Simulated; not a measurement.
# C2H3AlO: results and run times by method

C2H3AlO has 7 atoms, and is taken here as neutral and with spin multiplicity 1. A geometry optimisation at the PBE0-D4/def2-TZVP level (148 basis functions) needed 3.7 min, on 2 threads of an Arm Neoverse V1.

Neighbour distances at the start: Al–C 1.79 Å, C–C 1.28 Å, Al–H 1.58 Å, O–H 0.98 to 0.99 Å. No bond of normal length joins H2O and C2HAl, which come within 1.91 Å. Geometry optimisation, computed with an electronic-structure code. Settings: def2-TZVP (148 functions). PBE0-D4 took 3.7 min on 2 threads of an Arm Neoverse V1. Result: energy −395.44072 hartree, dipole 0.76 D.

Neighbour distances at the start: Al–C 1.29 Å, C–C 1.22 Å, Al–H 1.52 Å, O–H 0.97 Å. No bond of normal length joins H2O and C2HAl, which come within 1.88 Å. Geometry optimisation, computed with an electronic-structure code. Settings: def2-SVP (75 functions). PBE-D4 took 45 s on 2 threads of an Arm Neoverse V1. Result: energy −395.00325 hartree, dipole 5.44 D.

The PBE0-D4/def2-TZVP run was launched with `dft run in.yaml --threads 2 --pin off --events-out ev --progress --plain --max-ram 4352MiB`.

Each time is the wall time of a single run on a shared host, where other jobs can slow it. The times of the program are those of a development build of December 2026. Unless noted, its times include a search for a lower state from other starts. Results belong to these settings; their convergence is not shown here.
